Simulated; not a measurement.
# What r²SCAN0 and PBE-QIDH cost for C12H25Cl

C12H25Cl has 38 atoms, and is taken here with a charge of +1 and with spin multiplicity 2. A run at the PBE-QIDH/aug-cc-pVTZ level (1177 basis functions) finished in 1.7 min, on one NVIDIA H100 GPU and 11 threads of an AMD EPYC 7R13 (Zen 3). Every run below took under five minutes.

Neighbour distances: C–Cl 1.79 Å, C–C 1.51 to 1.52 Å, C–H 1.09 to 1.10 Å. Single point with forces, run with an electronic-structure code. Settings: aug-cc-pVTZ (1177 functions); unrestricted; scalar-relativistic. PBE-QIDH (17 frozen orbitals) took 1.7 min on one NVIDIA H100 GPU and 11 threads of an AMD EPYC 7R13 (Zen 3). Result: energy −932.89195 hartree.

Another geometry was used too. Neighbour distances: C–Cl 1.92 Å, C–C 1.20 to 1.66 Å, C–H 0.80 to 1.32 Å. No bond of normal length joins C11H22, CH2Cl and H, which come within 1.38 Å. The geometry need not be a minimum. Single point, computed with an electronic-structure code. Settings: aug-cc-pVTZ (1177 functions); unrestricted. r²SCAN0-D3(BJ)-ATM took 30 s on one NVIDIA H100 GPU and 11 threads of an AMD EPYC 7R13 (Zen 3). Result: energy −931.51111 hartree.

The PBE-QIDH run was launched with `dft run in.yaml --threads 11 --pin off --events-out ev --progress --plain --max-ram 174080MiB --backend cuda --devices 0, --max-vram 75GiB`.

Each time is the wall time of a single run on a host shared with other jobs, which makes it rough. The program was a development build of December 2026, and later builds may differ in speed. Unless noted, its times include a search for a lower state from other starts. Results belong to these settings; their convergence is not shown here.
